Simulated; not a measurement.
Mn3B4: results and run times by method

The system is a crystal of composition Mn3B4. A run at the r²SCAN level (14 atoms, 12×12×2 k mesh) finished in 5.8 min, on 1 thread of an Intel Xeon Gold 6455B (Sapphire Rapids). Every run below took under ten minutes.

Cell: 14 atoms, space group P6_3/mmc, edges of 2.995, 2.995 and 15.041 Å, angles of 90°, 90° and 120°, 8.35 Å³ per atom. Single points with forces, stress and populations, computed with an electronic-structure code. Settings: a 12×12×2 k mesh; spin-polarised. Hardware for each run: 1 thread of an Intel Xeon Gold 6455B (Sapphire Rapids).

Method  Basis        Gap (eV)  Pressure (GPa)  Largest force (eV/Å)  Wall time  Notes
PBE     PAW, 420 eV  none      0.0             0.052                 64 s
r²SCAN  PAW, 500 eV  none      9.1             0.891                 5.8 min    also bands on a path and DOS

No ratio is drawn from the two times, since the runs differ in settings.

The r²SCAN run was launched with:
    dft run input.yaml --threads 1 --pin off --max-ram 2560MiB --backend cpu --events-out ev --progress --plain --runs-dir out

Each time is the wall time of a single run on a shared host, where other jobs can slow it. The program was a development build of December 2026, and later builds may differ in speed. With spin, its times can include a search for a lower state. Some runs may not have reached the lowest state. The results hold for the settings shown, and need not be converged.
